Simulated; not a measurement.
What HF and r²SCAN cost for CHClFTe

CHClFTe (SMILES F[C](Cl)[TeH]) has 5 atoms, and is taken here as neutral and with spin multiplicity 2. A run at the r²SCAN-D4/def2-SVP level (77 basis functions) needed 8.4 s, on 1 thread of an AMD EPYC (Zen 3).

Neighbour distances: C–Te 2.12 Å, C–Cl 1.71 Å, C–F 1.35 Å, Te–H 1.64 Å. Single points, run with an electronic-structure code. Settings: unrestricted. Each one ran with 1 thread of an AMD EPYC (Zen 3).

Method     Basis                    Energy (hartree)  Wall time  Notes
r²SCAN-D4  def2-SVP (77 functions)  −866.44455        8.4 s      no search from other starts; core potential
HF         STO-3G (47 functions)    −7137.67209       2.2 s

No cost ratio is given, since the runs differ in settings.

The r²SCAN-D4/def2-SVP run was launched with:
    dft run input.yaml --threads 1 --pin off --max-ram 2610MiB --events-out events.jsonl --progress --plain --runs-dir runs

Times are wall-clock times, each measured once on a host shared with other jobs, which makes it rough. The times of the program are those of a development build of December 2026. Unless noted, its times include a search for a lower state from other starts. Results belong to these settings; their convergence is not shown here.
